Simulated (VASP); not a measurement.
# Mg7ZnO8 at 2 levels of theory: results, times and hardware

The system is an interface cell of composition Mg7ZnO8. A run at the HSE06 level (16 atoms, 4×4×1 k mesh) needed 44 min in VASP, with 1 MPI rank on an AMD EPYC 7R43 (Zen 3).

Cell: 16 atoms, edges of 3.230, 3.230 and 20.721 Å, angles of 90°, 90° and 120°. Single points with forces and stress, run with VASP 6.6.1. Settings: plane waves to 520 eV with PAW (Mg, O, Zn); no spin polarisation.

| Method | k mesh | Gap (eV) | Largest force (eV/Å) | Wall time | Hardware | Notes |
| --- | --- | --- | --- | --- | --- | --- |
| PBEsol | 6×6×1 | 2.28 | 0.068 | 93 s | 1 MPI rank, Intel Xeon Platinum 8481C (Sapphire Rapids) | also fields on a grid |
| HSE06 | 4×4×1 | 4.07 | 0.182 | 44 min | 1 MPI rank, AMD EPYC 7R43 (Zen 3) | PRECFOCK = Fast |

No ratio is drawn from the two times, since the runs differ in hardware and settings. The time of HSE06 includes a first step with PBE, which took 79 s.

Each step of the HSE06 run was launched with `mpirun -np 1 vasp_std > vasp.out`.

Each time is the wall time of a single run on a host shared with other jobs, which makes it rough. Gaps lie between the cell's highest filled and lowest empty level on the k mesh. The results hold for the settings shown, and need not be converged.
